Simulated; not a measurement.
# What HF and r²SCAN cost for C3H6BrClSi

C3H6BrClSi (SMILES CC(=CBr)[SiH2]Cl) has 12 atoms, and is taken here as neutral and with spin multiplicity 1. A run at the r²SCAN-D4/def2-SVP level (140 basis functions) finished in 2.4 s, on 4 threads of an Arm Neoverse V1. Every run below took under ten seconds.

Neighbour distances include: C–Br 1.89 Å, Si–Cl 2.01 Å, Si–C 1.90 Å, C–C 1.32 to 1.50 Å. Single points, computed with an electronic-structure code. Hardware for each run: 4 threads of an Arm Neoverse V1.

| Method | Basis | Energy (hartree) | Wall time | Notes |
| --- | --- | --- | --- | --- |
| r²SCAN-D4 | def2-SVP (140 functions) | −3441.03772 | 2.4 s | no search from other starts |
| HF | STO-3G (57 functions) | −3400.59761 | 0.26 s |  |

No ratio is drawn from the two times, since the runs differ in settings.

The r²SCAN-D4/def2-SVP run was launched with `dft run input.yaml --threads 4 --pin off --max-ram 7830MiB --events-out events.jsonl --progress --plain --runs-dir runs`.

Each time is the wall time of a single run on a shared host, where other jobs can slow it. The times of the program are those of a development build of December 2026. Unless noted, its times include a search for a lower state from other starts. The results hold for the settings shown, and need not be converged.
